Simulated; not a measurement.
# C5H6F2O at 3 levels of theory: results, times and hardware

C5H6F2O (SMILES O=CC=CCC(F)F) has 14 atoms, and is taken here as neutral and with spin multiplicity 1. A run at the CCSD(T)/def2-SVP level (142 basis functions) needed 40 s, on 4 threads of an Arm Neoverse V1.

Neighbour distances: C–F 1.36 Å, C–O 1.21 Å, C–C 1.35 to 1.52 Å, C–H 1.10 to 1.13 Å. Single points, computed with an electronic-structure code. Each one ran with 4 threads of an Arm Neoverse V1.
- MP2 (def2-TZVPP, 332 functions; 8 frozen orbitals): 9.6 s; energy −468.27314 hartree, correlation energy −1.52746 hartree
- CCSD(T) (def2-SVP, 142 functions; 8 frozen orbitals): 40 s; energy −467.48608 hartree, correlation energy −1.29725 hartree

No ratio is drawn from the two times, since the runs differ in settings.

Another geometry was used too. Neighbour distances: C–F 1.35 Å, C–O 1.20 Å, C–C 1.33 to 1.53 Å, C–H 1.08 to 1.11 Å. Single point, run with an electronic-structure code. Settings: def2-SVP (142 functions); no search from other starts. r²SCAN-D4 took 1.8 s on 4 threads of an Arm Neoverse V1. Result: energy −468.43117 hartree.

The CCSD(T)/def2-SVP run was launched with `dft run input.yaml --threads 4 --pin off --max-ram 7830MiB --events-out events.jsonl --progress --plain --runs-dir runs`.

Each time is the wall time of a single run on a host shared with other jobs, which makes it rough. The times of the program are those of a development build of December 2026. Unless noted, its times include a search for a lower state from other starts. Results belong to these settings; their convergence is not shown here.
